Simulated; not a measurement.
# C2H2OZn at 2 levels of theory: results, times and hardware

C2H2OZn has 6 atoms, and is taken here as neutral and with spin multiplicity 1. A run at the r²SCAN-D4/def2-SVP level (83 basis functions) finished in 3.3 s, on 2 threads of an Intel Xeon at 2.5 GHz (Skylake/Cascade Lake). Every run below took under ten seconds.

Neighbour distances include: Zn–O 1.77 Å, Zn–C 2.34 Å, C–O 1.28 Å, C–C 1.21 Å. Single points, computed with an electronic-structure code. Hardware for each run: 2 threads of an Intel Xeon at 2.5 GHz (Skylake/Cascade Lake).
- r²SCAN-D4 (def2-SVP, 83 functions; no search from other starts): 3.3 s; energy −1931.46760 hartree
- HF (STO-3G, 35 functions): 2.4 s; energy −1906.96073 hartree

No ratio is drawn from the two times, since the runs differ in settings.

The r²SCAN-D4/def2-SVP run was launched with `dft run input.yaml --threads 2 --pin off --max-ram 4350MiB --events-out events.jsonl --progress --plain --runs-dir runs`.

Times are wall-clock times, each measured once on a host shared with other jobs, which makes it rough. The times of the program are those of a development build of December 2026. Unless noted, its times include a search for a lower state from other starts. Results belong to these settings; their convergence is not shown here.
